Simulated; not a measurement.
# How long does CCSD(T) take for SnH2O2Cl?

SnH2O2Cl (SMILES [OH][Sn-]([OH])[Cl]) has 6 atoms, and is taken here with a charge of −1 and with spin multiplicity 3, which need not be its ground state. A run at the CCSD(T)/def2-SVPD level (121 basis functions) took 1.8 min, on 2 threads of an Arm Neoverse V1. Every run below took under five minutes.

Neighbour distances: Sn–Cl 2.64 Å, Sn–O 2.07 to 2.13 Å, O–H 0.97 Å. Single points, computed with an electronic-structure code. Settings: unrestricted; core potential. Hardware for each run: 2 threads of an Arm Neoverse V1.

| Method | Basis | Energy (hartree) | Correlation energy (hartree) | Wall time | Notes |
| --- | --- | --- | --- | --- | --- |
| MP2 | def2-TZVPPD (221 functions) | −824.89356 | −0.99823 | 11 s | 11 frozen orbitals |
| CCSD(T) | def2-SVPD (121 functions) | −824.26973 | −0.70933 | 1.8 min | 11 frozen orbitals |

No ratio is drawn from the two times, since the runs differ in settings.

Another geometry was used too. Neighbour distances: Sn–Cl 2.60 Å, Sn–O 2.07 to 2.09 Å, O–H 0.97 Å. Single point, computed with an electronic-structure code. Settings: def2-TZVPD (200 functions); unrestricted; core potential. PBE0 took 20 s on 2 threads of an Arm Neoverse V1. Result: energy −825.97511 hartree.

The CCSD(T)/def2-SVPD run was launched with `dft run input.yaml --threads 2 --pin off --max-ram 4350MiB --events-out events.jsonl --progress --plain --runs-dir runs`.

Each time is the wall time of a single run on a host shared with other jobs, which makes it rough. The times of the program are those of a development build of December 2026. Unless noted, its times include a search for a lower state from other starts. Results belong to these settings; their convergence is not shown here.
